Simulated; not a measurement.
# Timings for ZnO: PBE and r²SCAN

The system is a crystal of composition ZnO. A run at the r²SCAN level (4 atoms, 14×14×14 k mesh) took 85 s, on 1 thread of an Arm Neoverse V1, building on an earlier run. Every run below took under five minutes.

Cell: 4 atoms, space group Fdd2, edges of 5.853, 5.273 and 3.313 Å, angles of 82.6°, 63.3° and 34.1°, 11.21 Å³ per atom. Single points, run with an electronic-structure code. Settings: a 14×14×14 k mesh; no spin polarisation. Hardware for each run: 1 thread of an Arm Neoverse V1.

| Method | Basis | Gap (eV) | Pressure (GPa) | Wall time | Notes |
| --- | --- | --- | --- | --- | --- |
| PBE | PAW, 420 eV | 0.50 | 0.0 | 4.2 min | also forces, stress, bands on a path, DOS, Bader charges, populations and fields on a grid |
| r²SCAN | PAW, 500 eV | 1.00 | – | 85 s | started from an earlier run; also analysis of states |

No cost ratio is given, since the runs differ in settings.

The r²SCAN run was launched with `dft run input.yaml --threads 1 --pin off --max-ram 2560MiB --backend cpu --events-out ev --progress --plain --runs-dir out`.

Times are wall-clock times, each measured once on a shared host, where other jobs can slow it. The times of the program are those of a development build of December 2026. Gaps are read on the k mesh, which can miss the band edges. Results belong to these settings; their convergence is not shown here.
